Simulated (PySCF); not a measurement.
# C9H14O3: results and run times by method

C9H14O3 (SMILES CC=CC(O)C(C)C=CC(=O)O) has 26 atoms, and is taken here as neutral and with spin multiplicity 1. An NMR calculation at the B3LYP/pcSseg-1 level (274 basis functions) took 2.6 min in PySCF, on 1 thread of an AMD EPYC 9R14 (Zen 4). Every run below took under five minutes.

Neighbour distances: C–O 1.21 to 1.40 Å, C–C 1.32 to 1.56 Å, O–H 0.97 Å, C–H 1.08 to 1.10 Å. NMR calculations, computed with PySCF 2.14.0 (with in-house routines). Settings: pcSseg-1 (274 functions); density fitting. Each run used 1 thread of an AMD EPYC 9R14 (Zen 4).

| Method | Mean C shielding (ppm) | Mean H shielding (ppm) | HOMO–LUMO gap (eV) | Wall time | Notes |
| --- | --- | --- | --- | --- | --- |
| PBE | 82.4 | 28.17 | 3.77 | 2.9 min |  |
| B3LYP | 80.7 | 28.40 | 5.44 | 2.6 min |  |
| PBE0 | 86.6 | 28.26 | 5.86 | 3.0 min | also fields on a grid |

No ratio to PBE is drawn for B3LYP or PBE0, because of different settings or possibly different loads on the hosts. A busy host probably lengthened the runs of PBE, B3LYP and PBE0.

Times are wall-clock times, each measured once on a host shared with other jobs, which makes it rough. The results hold for the settings shown, and need not be converged.
